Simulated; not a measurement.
# The cost of calculations on SiHCl2

SiHCl2 has 4 atoms, and is taken here with a charge of +1 and with spin multiplicity 1. A run at the CCSD(T)/def2-TZVPP level (140 basis functions) took 10 s, on 2 threads of an Arm Neoverse V1. Every run below took under a minute.

Neighbour distances: Cl–Cl 2.01 Å, Si–Cl 2.20 Å, Si–H 1.51 Å. Single points, computed with an electronic-structure code. Settings: def2-TZVPP (140 functions). Each run used 2 threads of an Arm Neoverse V1.

| Method | Energy (hartree) | Correlation energy (hartree) | HOMO–LUMO gap (eV) | Wall time | Notes |
| --- | --- | --- | --- | --- | --- |
| PBE-D4 | −1209.62574 | – | – | 1.5 s |  |
| r²SCAN-D4 | −1210.04326 | – | – | 3.7 s |  |
| B3LYP-D4 | −1210.19275 | – | – | 3.1 s |  |
| PBE0-D4 | −1209.71182 | – | 4.35 | 3.1 s |  |
| ωB97M-V | −1210.07182 | – | – | 8.5 s |  |
| CCSD(T) | −1208.70758 | −0.54344 | – | 10 s | 15 frozen orbitals |

At the same numerical settings on the same kind of machine, r²SCAN-D4 took about 2.5 times as long as PBE-D4, ωB97M-V about 5.6 times and CCSD(T) about 6.6 times.

The CCSD(T) run was launched with `dft run in.yaml --threads 2 --pin off --events-out ev --progress --plain --max-ram 4352MiB`.

Times are wall-clock times, each measured once on a host shared with other jobs, which makes it rough. The times of the program are those of a development build of December 2026. Unless noted, its times include a search for a lower state from other starts. The results hold for the settings shown, and need not be converged.
